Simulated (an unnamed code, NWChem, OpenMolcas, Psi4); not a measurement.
# The cost of calculations on SiH2O2F2

SiH2O2F2 (SMILES O[Si](O)(F)F) has 7 atoms, and is taken here as neutral and with spin multiplicity 1. A run at the CCSD(T)/def2-SVP level (84 basis functions) took 13 s in the unnamed code, on 1 thread of an Intel Xeon 6975P-C (Granite Rapids).

Neighbour distances: Si–F 1.58 Å, Si–O 1.61 Å, O–H 0.96 Å. Single points, run with the unnamed code. Settings: def2-SVP (84 functions). Each one ran with 1 thread of an Intel Xeon 6975P-C (Granite Rapids).

| Method | Energy (hartree) | Correlation energy (hartree) | HOMO–LUMO gap (eV) | Wall time | Notes |
| --- | --- | --- | --- | --- | --- |
| PBE | −640.18179 | – | 7.80 | 2.6 s |  |
| SVWN5 | −637.20150 | – | 7.83 | 1.7 s |  |
| r²SCAN | −640.50474 | – | 9.10 | 5.4 s |  |
| HF | −638.56352 | – | 18.89 | 1.4 s |  |
| B3LYP | −640.69772 | – | 9.95 | 3.6 s |  |
| PBE0 | −640.21440 | – | 10.74 | 3.3 s |  |
| ωB97M-V | −640.57861 | – | 14.90 | 27 s |  |
| PBE-QIDH | −640.00093 | – | – | 5.4 s | 9 frozen orbitals |
| MP2 | −639.39126 | −0.82773 | – | 1.6 s | 9 frozen orbitals |
| RPA@PBE | −639.72498 | −1.20731 | – | 5.4 s | 9 frozen orbitals |
| CCSD(T) | −639.41996 | −0.85644 | – | 13 s | 9 frozen orbitals |

With matching settings and hardware, PBE-QIDH took about 2.1 times as long as PBE, MP2 about 0.63 times and RPA@PBE about 2.1 times. A ratio under one can come from fewer iterations or a quieter host. No ratio to PBE is drawn for CCSD(T), since the runs differ in settings. MP2 gives 97 % of the correlation energy of CCSD(T).

The geometry is the same as above. Single points, run with Psi4 1.11. Settings: def2-SVP (84 functions).

| Method | Energy (hartree) | Correlation energy (hartree) | HOMO–LUMO gap (eV) | Dipole (D) | Hardware | Notes |
| --- | --- | --- | --- | --- | --- | --- |
| PBE | −640.18180 | – | 7.80 | 0.27 | 1 thread, Intel Xeon Platinum 8375C (Ice Lake) | also forces |
| r²SCAN | −640.50473 | – | 9.09 | 0.31 | 1 thread, AMD EPYC 9R45 (Zen 5) | also forces |
| HF | −638.56352 | – | 18.89 | 0.38 | 1 thread, Intel Xeon Platinum 8375C (Ice Lake) |  |
| PBE0 | −640.21440 | – | 10.74 | 0.30 | 1 thread, AMD EPYC 9R45 (Zen 5) | also forces |
| B2PLYP | −640.28980 | – | – | – | 1 thread, Intel Xeon Platinum 8259CL (Cascade Lake) | 9 frozen orbitals; density fitting for correlation |
| MP2 | −639.39126 | −0.82773 | – | – | 1 thread, Intel Xeon Platinum 8375C (Ice Lake) | 9 frozen orbitals |
| MP3 | −639.39450 | −0.83098 | – | – | 1 thread, Intel Xeon Platinum 8259CL (Cascade Lake) | 9 frozen orbitals |
| CCSD(T) | −639.41996 | −0.85644 | – | – | 1 thread, Intel Xeon Platinum 8375C (Ice Lake) | 9 frozen orbitals |

MP2 gives 97 % of the correlation energy of CCSD(T).

The geometry is the same as above. Single points, run with OpenMolcas 26.06. Settings: def2-SVP (84 functions). Hardware for each run: 1 thread of an Intel Xeon 6975P-C (Granite Rapids).

| Method | Energy (hartree) | Correlation energy (hartree) | HOMO–LUMO gap (eV) | Dipole (D) | Notes |
| --- | --- | --- | --- | --- | --- |
| PBE | −640.18179 | – | 7.80 | 0.27 | also forces |
| r²SCAN | −640.50474 | – | 9.09 | 0.31 | also forces |
| HF | −638.56352 | – | 18.89 | 0.38 | also forces |
| PBE0 | −640.21440 | – | 10.74 | 0.30 | also forces |
| B2PLYP | −640.28977 | – | – | – | 9 frozen orbitals |
| MP2 | −639.39126 | −0.82773 | – | – | 9 frozen orbitals |
| CCSD(T) | −639.41996 | −0.85644 | – | – | 9 frozen orbitals |

MP2 gives 97 % of the correlation energy of CCSD(T).

The geometry is the same as above. Single points, computed with NWChem 7.3.0. Settings: def2-SVP (84 functions). Each run used 1 thread of an Intel Xeon Platinum 8488C (Sapphire Rapids).

| Method | Energy (hartree) | Correlation energy (hartree) | HOMO–LUMO gap (eV) | Dipole (D) | Notes |
| --- | --- | --- | --- | --- | --- |
| PBE | −640.18179 | – | 7.80 | 0.27 | also forces |
| HF | −638.56352 | – | – | – | also forces |
| PBE0 | −640.21440 | – | – | 0.30 | also forces |
| MP2 | −639.39126 | −0.82773 | – | – | 9 frozen orbitals; also forces |
| CCSD(T) | −639.41996 | −0.85644 | – | – | 9 frozen orbitals |

MP2 gives 97 % of the correlation energy of CCSD(T).

The CCSD(T) (unnamed code) run was launched with `dft run input.yaml --threads 1 --pin off --max-ram 3480MiB --events-out events.jsonl --progress --plain --runs-dir runs`.

Each time is the wall time of a single run on a host shared with other jobs, which makes it rough. The unnamed code was a development build of December 2026, and later builds may differ in speed. Unless noted, its times include a search for a lower state from other starts. Results belong to these settings; their convergence is not shown here.
